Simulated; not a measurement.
# TiSn2: results and run times by method

The system is a crystal of composition TiSn2. A relaxation of cell and atoms at the r²SCAN level (6 atoms, 8×8×8 k mesh) needed 89 s, on 1 thread of an AMD EPYC 9R45 (Zen 5). Every run below took under five minutes.

Starting cell: 6 atoms, space group Fddd, edges of 6.723, 5.456 and 5.554 Å, angles of 75.3°, 51.7° and 53°, 20.90 Å³ per atom. Relaxation of cell and atoms, computed with an electronic-structure code. Settings: plane waves to 500 eV with PAW; an 8×8×8 k mesh; no spin polarisation. r²SCAN took 89 s on 1 thread of an AMD EPYC 9R45 (Zen 5). Result: relaxed volume 20.89 Å³/atom, no gap.

Starting cell: 6 atoms, space group Fddd, edges of 6.490, 5.254 and 5.349 Å, angles of 75.5°, 51.6° and 52.9°, 18.63 Å³ per atom. Relaxation of cell and atoms, computed with an electronic-structure code. Settings: plane waves to 420 eV with PAW; a 6×6×6 k mesh; no spin polarisation. PBEsol took 55 s on 1 thread of a virtual AMD Turin (Zen 5). Result: relaxed volume 20.38 Å³/atom, no gap.

The r²SCAN run was launched with `dft run input.yaml --threads 1 --pin off --max-ram 2560MiB --backend cpu --events-out ev --progress --plain --runs-dir out`.

Each time is the wall time of a single run on a host shared with other jobs, which makes it rough. The program was a development build of December 2026, and later builds may differ in speed. Results belong to these settings; their convergence is not shown here.
